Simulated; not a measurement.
# The cost of calculations on SnH2O

SnH2O (SMILES [OH][SnH]) has 4 atoms, and is taken here as neutral and with spin multiplicity 3, which need not be its ground state. A run at the CCSD(T)/def2-TZVPP level (109 basis functions) needed 2.1 min, on 1 thread of an AMD EPYC (Zen 3).

Neighbour distances: Sn–O 2.10 Å, Sn–H 2.01 Å, O–H 0.96 Å. Single points, run with an electronic-structure code. Settings: unrestricted. Each run used 1 thread of an AMD EPYC (Zen 3).

| Method | Basis | Energy (hartree) | Wall time | Notes |
| --- | --- | --- | --- | --- |
| r²SCAN-D4 | def2-SVP (50 functions) | −290.62200 | 7.3 s | no search from other starts; core potential |
| HF | STO-3G (34 functions) | −6038.16966 | 6.3 s |  |

No ratio is drawn from the two times, since the runs differ in settings. A busy host probably lengthened the runs of r²SCAN-D4/def2-SVP and HF/STO-3G.

Another geometry was used too. Neighbour distances: Sn–O 2.03 Å, Sn–H 1.77 Å, O–H 0.97 Å. Single point, run with an electronic-structure code. Settings: def2-TZVPP (109 functions); unrestricted; core potential. CCSD(T) (5 frozen orbitals) took 2.1 min on 1 thread of an AMD EPYC (Zen 3). Result: energy −289.92225 hartree, correlation energy −0.55638 hartree.

Another geometry was used too. Neighbour distances: Sn–O 2.01 Å, Sn–H 1.82 Å, O–H 0.97 Å. Single point, run with an electronic-structure code. Settings: def2-TZVPD (114 functions); unrestricted; core potential. PBE0 took 12 s on 1 thread of an AMD EPYC (Zen 3). Result: energy −290.60647 hartree.

The CCSD(T)/def2-TZVPP run was launched with `dft run input.yaml --threads 1 --pin off --max-ram 2610MiB --events-out events.jsonl --progress --plain --runs-dir runs`.

Each time is the wall time of a single run on a host shared with other jobs, which makes it rough. The program was a development build of December 2026, and later builds may differ in speed. Unless noted, its times include a search for a lower state from other starts. The results hold for the settings shown, and need not be converged.
